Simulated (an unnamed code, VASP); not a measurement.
# Timings for BP: PBE, HSE06 and more

The system is a crystal of composition BP. A run at the HSE06 level (2 atoms, 8×8×8 k mesh) finished in 26 min in VASP, with 1 MPI rank on an Intel Xeon Platinum 8488C (Sapphire Rapids).

Cell: 2 atoms, space group Fm-3m, edges of 3.048 Å, angles of 60°, 10.01 Å³ per atom. Single points, run with VASP 6.6.1. Settings: plane waves to 520 eV with PAW (B, P); no spin polarisation. Each run used 1 MPI rank on an Intel Xeon Platinum 8488C (Sapphire Rapids).
- PBE (10×10×10 mesh): 6.4 s; no gap, pressure 0.0 GPa
- r²SCAN (10×10×10 mesh): 25 s; no gap, pressure −0.3 GPa
- HSE06 (8×8×8 mesh): 26 min; no gap, pressure −4.4 GPa

On like hardware and at like settings, r²SCAN took about 4.0 times as long as PBE. No ratio to PBE is drawn for HSE06, since the runs differ in settings. The times of r²SCAN and HSE06 include a first step with PBE, which took 5.9 s and 4.7 s.

Starting cell: 2 atoms, space group Fm-3m, edges of 3.045 Å, angles of 60°, 9.99 Å³ per atom. Relaxations of cell and atoms, run with the unnamed code. Settings: a 17×17×17 k mesh; no spin polarisation.
- PBE (plane waves to 420 eV with PAW; also fields on a grid): relaxed volume 10.08 Å³/atom, no gap
- r²SCAN (plane waves to 500 eV with PAW): relaxed volume 10.08 Å³/atom, no gap

Each step of the HSE06 run was launched with `mpirun -np 1 vasp_std > vasp.out`.

Times are wall-clock times, each measured once on a shared host, where other jobs can slow it. The unnamed code was a development build of December 2026. The results hold for the settings shown, and need not be converged.
